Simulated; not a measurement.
CH7AlCaGe: results and run times by method

CH7AlCaGe has 11 atoms, and is taken here as neutral and with spin multiplicity 1. A run at the CCSD(T)/def2-SVP level (123 basis functions) took 18 s, on 2 threads of an Arm Neoverse V2. Every run below took under a minute.

Neighbour distances include: Ca–Ge 2.85 Å, Al–Ge 2.43 Å, Ca–Al 3.17 Å, Al–C 1.96 Å. Single points, run with an electronic-structure code. Each one ran with 2 threads of an Arm Neoverse V2.

Method   Basis                       Energy (hartree)  Correlation energy (hartree)  Wall time  Notes
MP2      def2-TZVPP (255 functions)  −3036.74310       −0.75001                      8.1 s      20 frozen orbitals
CCSD(T)  def2-SVP (123 functions)    −3036.16921       −0.65658                      18 s       20 frozen orbitals

No cost ratio is given, since the runs differ in settings.

The CCSD(T)/def2-SVP run was launched with:
    dft run input.yaml --threads 2 --pin off --max-ram 4350MiB --events-out events.jsonl --progress --plain --runs-dir runs

Each time is the wall time of a single run on a shared host, where other jobs can slow it. The program was a development build of December 2026, and later builds may differ in speed. Unless noted, its times include a search for a lower state from other starts. The results hold for the settings shown, and need not be converged.
